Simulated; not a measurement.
# The cost of calculations on CuSiH3F

CuSiH3F has 6 atoms, and is taken here with a charge of +1 and with spin multiplicity 1. A run at the CCSD(T)/def2-TZVPPD level (206 basis functions) finished in 35 s, on 4 threads of an AMD EPYC 7R43 (Zen 3). Every run below took under a minute.

Neighbour distances: Cu–F 1.97 Å, Si–F 1.69 Å, Si–H 1.47 Å. Single points, computed with an electronic-structure code. Each one ran with 4 threads of an AMD EPYC 7R43 (Zen 3).

| Method | Basis | Energy (hartree) | Correlation energy (hartree) | HOMO–LUMO gap (eV) | Wall time | Notes |
| --- | --- | --- | --- | --- | --- | --- |
| BLYP-D4 | def2-TZVPPD (206 functions) | −2031.57463 | – | – | 2.7 s |  |
| PBE-D4 | def2-TZVPPD (206 functions) | −2030.98439 | – | – | 2.7 s |  |
| B97M-V | def2-TZVPPD (206 functions) | −2031.02811 | – | – | 5.5 s |  |
| r²SCAN-D4 | def2-TZVPPD (206 functions) | −2031.39690 | – | – | 3.1 s |  |
| HF | STO-3G (35 functions) | −2005.58040 | – | – | 0.70 s |  |
| B3LYP-D4 | def2-TZVPPD (206 functions) | −2031.56988 | – | – | 1.9 s |  |
| HSE06-D4 | def2-TZVPPD (206 functions) | −2031.01220 | – | – | 2.2 s |  |
| PBE0-D4 | def2-TZVPPD (206 functions) | −2031.02582 | – | 5.67 | 3.2 s |  |
| B2PLYP | def2-TZVPPD (206 functions) | −2031.04399 | – | – | 4.7 s | 15 frozen orbitals |
| MP2 | def2-QZVPPD (341 functions) | −2029.90795 | −0.90163 | – | 8.5 s | 15 frozen orbitals |
| CCSD(T) | def2-TZVPPD (206 functions) | −2029.78409 | −0.83224 | – | 35 s | 15 frozen orbitals |

At the same numerical settings on the same kind of machine, PBE0-D4/def2-TZVPPD took about 1.2 times as long as PBE-D4/def2-TZVPPD, B2PLYP/def2-TZVPPD about 1.8 times and CCSD(T)/def2-TZVPPD about 13 times. No ratio to PBE-D4/def2-TZVPPD is drawn for MP2/def2-QZVPPD, since the runs differ in settings.

The CCSD(T)/def2-TZVPPD run was launched with `dft run in.yaml --threads 4 --pin off --events-out ev --progress --plain --max-ram 9574MiB`.

Each time is the wall time of a single run on a host shared with other jobs, which makes it rough. The program was a development build of December 2026, and later builds may differ in speed. Unless noted, its times include a search for a lower state from other starts. The results hold for the settings shown, and need not be converged.
